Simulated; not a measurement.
# TiPO4: results and run times by method

The system is a crystal of composition TiPO4. A run at the HSE06 level (12 atoms, 4×4×4 k mesh) needed 97 s, on 4 threads of an Intel Xeon 6975P-C (Granite Rapids). Every run below took under five minutes.

Cell: 12 atoms, space group Cmcm, edges of 4.850, 4.850 and 5.886 Å, angles of 90°, 90° and 111.5°, 10.73 Å³ per atom. Single points with forces and stress, computed with an electronic-structure code. Settings: no spin polarisation. Hardware for each run: 4 threads of an Intel Xeon 6975P-C (Granite Rapids).
- PBE (plane waves to 420 eV with PAW; 6×6×4 mesh; also bands on a path): 4.7 s; no gap, pressure 6.1 GPa, largest force 0.556 eV/Å
- r²SCAN (plane waves to 500 eV with PAW; 6×6×4 mesh; also bands on a path): 5.8 s; no gap, pressure 0.0 GPa, largest force 0.001 eV/Å
- HSE06 (plane waves to 420 eV with PAW; 4×4×4 mesh; also bands on a path): 97 s; no gap, pressure −1.1 GPa, largest force 0.214 eV/Å
- PBE0 (plane waves to 420 eV with PAW; 4×4×4 mesh): 44 s; no gap, pressure −1.3 GPa, largest force 0.214 eV/Å

No ratio to PBE is drawn for r²SCAN, HSE06 or PBE0, since the runs differ in settings.

Starting cell: 12 atoms, space group Cmcm, edges of 4.896, 4.896 and 5.973 Å, angles of 90°, 90° and 111.7°, 11.08 Å³ per atom. Relaxations of cell and atoms, computed with an electronic-structure code. Settings: a 6×6×4 k mesh; no spin polarisation. Hardware for each run: 4 threads of an Intel Xeon 6975P-C (Granite Rapids).
- PBEsol (plane waves to 420 eV with PAW): 17 s; relaxed volume 10.62 Å³/atom, no gap
- r²SCAN (plane waves to 500 eV with PAW): 26 s; relaxed volume 10.73 Å³/atom, no gap

No cost ratio is given, since the runs differ in settings.

The HSE06 run was launched with `dft run input.yaml --threads 4 --pin off --max-ram 7372MiB --backend cpu --events-out ev --progress --plain --runs-dir out`.

Times are wall-clock times, each measured once on a host shared with other jobs, which makes it rough. The times of the program are those of a development build of December 2026. The results hold for the settings shown, and need not be converged.
